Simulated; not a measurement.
# The cost of calculations on In4Cl

The system is a crystal of composition In4Cl. A run at the r²SCAN level (5 atoms, 6×6×6 k mesh) took 23 s, on 1 thread of an Arm Neoverse V1. Every run below took under five minutes.

Cell: 5 atoms, space group R-3m, edges of 6.163 Å, angles of 52.9°, 27.55 Å³ per atom. Single points with forces and stress, computed with an electronic-structure code. Settings: a 6×6×6 k mesh; no spin polarisation. Each run used 1 thread of an Arm Neoverse V1.

| Method | Basis | Gap (eV) | Pressure (GPa) | Largest force (eV/Å) | Wall time | Notes |
| --- | --- | --- | --- | --- | --- | --- |
| PBE | PAW, 420 eV | none | 0.0 | 0.001 | 69 s | also bands on a path, DOS, Bader charges, populations and fields on a grid |
| r²SCAN | PAW, 500 eV | none | −1.3 | 0.041 | 23 s |  |

No ratio is drawn from the two times, since the runs differ in settings.

The r²SCAN run was launched with `dft run input.yaml --threads 1 --pin off --max-ram 2560MiB --backend cpu --events-out ev --progress --plain --runs-dir out`.

Times are wall-clock times, each measured once on a shared host, where other jobs can slow it. The program was a development build of December 2026, and later builds may differ in speed. Results belong to these settings; their convergence is not shown here.
